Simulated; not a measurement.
# The cost of calculations on CH3ClO3W

CH3ClO3W (SMILES C[O][W](=[O])(=[O])[Cl]) has 9 atoms, and is taken here as neutral and with spin multiplicity 3, which need not be its ground state. A run at the CCSD(T)/def2-SVP level (121 basis functions) needed 4.0 min, on 2 threads of an Arm Neoverse V2. Every run below took under five minutes.

Neighbour distances: W–Cl 2.41 Å, W–O 1.71 to 2.11 Å, C–O 1.39 Å, C–H 1.10 to 1.11 Å. Single points, run with an electronic-structure code. Settings: unrestricted; core potential. Each one ran with 2 threads of an Arm Neoverse V2.
- MP2 (def2-TZVPP, 264 functions; 9 frozen orbitals): 46 s; energy −791.80436 hartree, correlation energy −1.51963 hartree
- CCSD(T) (def2-SVP, 121 functions; 9 frozen orbitals): 4.0 min; energy −790.97098 hartree, correlation energy −1.20644 hartree

No ratio is drawn from the two times, since the runs differ in settings.

Another geometry was used too. Neighbour distances: W–Cl 2.29 Å, W–O 1.70 to 1.85 Å, C–O 1.40 Å, C–H 1.10 Å. Single point, computed with an electronic-structure code. Settings: def2-SVPD (175 functions); unrestricted; core potential. PBE0 took 51 s on 2 threads of an Arm Neoverse V2. Result: energy −792.12752 hartree.

The CCSD(T)/def2-SVP run was launched with `dft run input.yaml --threads 2 --pin off --max-ram 5220MiB --events-out events.jsonl --progress --plain --runs-dir runs`.

Each time is the wall time of a single run on a host shared with other jobs, which makes it rough. The program was a development build of December 2026, and later builds may differ in speed. Unless noted, its times include a search for a lower state from other starts. Results belong to these settings; their convergence is not shown here.
